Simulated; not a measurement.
How long does CCSD(T) take for C3H3O?

C3H3O has 7 atoms, and is taken here with a charge of −1 and with spin multiplicity 1. A run at the CCSD(T)/def2-TZVPPD level (202 basis functions) took 72 s, on 2 threads of an Arm Neoverse V1. Every run below took under five minutes.

Neighbour distances: C–O 1.23 Å, C–C 1.24 to 1.46 Å, C–H 1.10 to 1.11 Å. Single points, run with an electronic-structure code. Settings: def2-TZVPPD (202 functions). Each one ran with 2 threads of an Arm Neoverse V1.

Method     Energy (hartree)  Correlation energy (hartree)  HOMO–LUMO gap (eV)  Wall time  Notes
PBE-D4     −191.17275        –                             –                   2.2 s
r²SCAN-D4  −191.28725        –                             –                   4.1 s
B3LYP-D4   −191.40846        –                             –                   2.8 s
PBE0-D4    −191.17247        –                             3.73                2.8 s
ωB97M-V    −191.31978        –                             –                   10 s
CCSD(T)    −191.00393        −0.77708                      –                   72 s       4 frozen orbitals

At the same numerical settings on the same kind of machine, r²SCAN-D4 took about 1.9 times as long as PBE-D4, ωB97M-V about 4.6 times and CCSD(T) about 33 times. The highest filled level lies above zero in at least one run, where the extra charge is then held only by the finite basis.

The CCSD(T) run was launched with:
    dft run in.yaml --threads 2 --pin off --events-out ev --progress --plain --max-ram 4352MiB

Each time is the wall time of a single run on a shared host, where other jobs can slow it. The program was a development build of December 2026, and later builds may differ in speed. Unless noted, its times include a search for a lower state from other starts. The results hold for the settings shown, and need not be converged.
